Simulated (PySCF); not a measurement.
# C3H11NdO at 2 levels of theory: results, times and hardware

C3H11NdO has 16 atoms, and is taken here with a charge of −1 and with spin multiplicity 1. A run at the TPSSh level (142 basis functions) took 38 s in PySCF, on 4 threads of an Intel Xeon at 2.5 GHz (Skylake/Cascade Lake), building on an earlier run. Every run below took under a minute.

Neighbour distances include: Nd–O 2.64 Å, Nd–C 2.77 to 2.78 Å, Nd–H 2.52 Å, O–H 1.00 Å. Single points with forces, computed with PySCF 2.14.0. Settings: Nd lcecp-0-SVP with ECP50, C def2-SVP, H def2-SVP, O def2-SVP (142 functions); density fitting; 4 f electrons in the core, outside the multiplicity; started from an earlier run. Hardware for each run: 4 threads of an Intel Xeon at 2.5 GHz (Skylake/Cascade Lake).
- revPBE: 25 s; energy −223.74236 hartree, HOMO–LUMO gap 2.00 eV
- TPSSh: 38 s; energy −223.78919 hartree, HOMO–LUMO gap 2.93 eV

No cost ratio is given, because of a start from an earlier run. The highest filled level lies above zero in at least one run, where the extra charge is then held only by the finite basis.

The TPSSh run was launched with `OMP_NUM_THREADS=4 python run.py`.

Each time is the wall time of a single run on a shared host, where other jobs can slow it. Results belong to these settings; their convergence is not shown here.
